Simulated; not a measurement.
# NaTlSe2: results and run times by method

The system is a crystal of composition NaTlSe2. A relaxation of cell and atoms at the r²SCAN+rVV10 level (8 atoms, 6×6×2 k mesh) finished in 33 s, on 4 threads of an Arm Neoverse V1. Every run below took under a minute.

Starting cell: 8 atoms, space group P6_3/mmc, edges of 4.038, 4.038 and 14.387 Å, angles of 90°, 90° and 120°, 25.40 Å³ per atom. Relaxation of cell and atoms, computed with an electronic-structure code. Settings: plane waves to 500 eV with PAW; a 6×6×2 k mesh; no spin polarisation. r²SCAN+rVV10 took 33 s on 4 threads of an Arm Neoverse V1. Result: relaxed volume 25.41 Å³/atom, gap 0.30 eV.

Starting cell: 8 atoms, space group P6_3/mmc, edges of 4.020, 4.020 and 15.582 Å, angles of 90°, 90° and 120°, 27.25 Å³ per atom. Relaxation of cell and atoms, run with an electronic-structure code. Settings: plane waves to 420 eV with PAW; a 6×6×2 k mesh; no spin polarisation. PBEsol took 20 s on 4 threads of an Arm Neoverse V1. Result: relaxed volume 25.40 Å³/atom, gap 0.04 eV.

The r²SCAN+rVV10 run was launched with `dft run input.yaml --threads 4 --pin off --max-ram 4608MiB --backend cpu --events-out ev --progress --plain --runs-dir out`.

Each time is the wall time of a single run on a shared host, where other jobs can slow it. The program was a development build of December 2026, and later builds may differ in speed. Gaps are read on the k mesh, which can miss the band edges. The results hold for the settings shown, and need not be converged.
